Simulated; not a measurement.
# CH9BN2Si: results and run times by method

CH9BN2Si (SMILES NBC(N)[SiH3]) has 14 atoms, and is taken here as neutral and with spin multiplicity 1. A run at the CCSD(T)/def2-TZVPP level (292 basis functions) needed 5.3 min, on 4 threads of an Arm Neoverse V1. Every run below took under ten minutes.

Neighbour distances include: Si–C 1.89 Å, C–N 1.46 Å, B–N 1.39 Å, B–C 1.57 Å. Single points, run with an electronic-structure code. Hardware for each run: 4 threads of an Arm Neoverse V1.

| Method | Basis | Energy (hartree) | Correlation energy (hartree) | HOMO–LUMO gap (eV) | Dipole (D) | Wall time | Notes |
| --- | --- | --- | --- | --- | --- | --- | --- |
| PBE-D4 | def2-TZVPP (292 functions) | −467.09851 | – | 4.47 | 2.53 | 3.6 s | also forces |
| r²SCAN-D4 | def2-TZVPP (292 functions) | −467.34946 | – | 5.10 | 2.51 | 6.5 s | also forces |
| B3LYP-D4 | def2-TZVPP (292 functions) | −467.53371 | – | 6.37 | 2.50 | 7.0 s | also forces |
| PBE0-D4 | def2-TZVPP (292 functions) | −467.15107 | – | 6.82 | – | 4.0 s |  |
| ωB97X-V | def2-TZVPP (292 functions) | −467.38542 | – | 11.34 | – | 11 s |  |
| B2PLYP | def2-TZVPP (292 functions) | −467.20445 | – | – | – | 8.0 s | 9 frozen orbitals |
| MP2 | def2-QZVPP (568 functions) | −466.64889 | −0.89218 | – | – | 45 s | 9 frozen orbitals |
| CCSD(T) | def2-TZVPP (292 functions) | −466.66218 | −0.92319 | – | – | 5.3 min | 9 frozen orbitals |

At the same numerical settings on the same kind of machine, r²SCAN-D4/def2-TZVPP took about 1.8 times as long as PBE-D4/def2-TZVPP, and B3LYP-D4/def2-TZVPP about 2.0 times. No ratio to PBE-D4/def2-TZVPP is drawn for the other higher levels, since the runs differ in settings.

The CCSD(T)/def2-TZVPP run was launched with `dft run in.yaml --threads 4 --pin off --events-out ev --progress --plain --max-ram 10444MiB`.

Each time is the wall time of a single run on a host shared with other jobs, which makes it rough. The program was a development build of December 2026, and later builds may differ in speed. Unless noted, its times include a search for a lower state from other starts. Results belong to these settings; their convergence is not shown here.
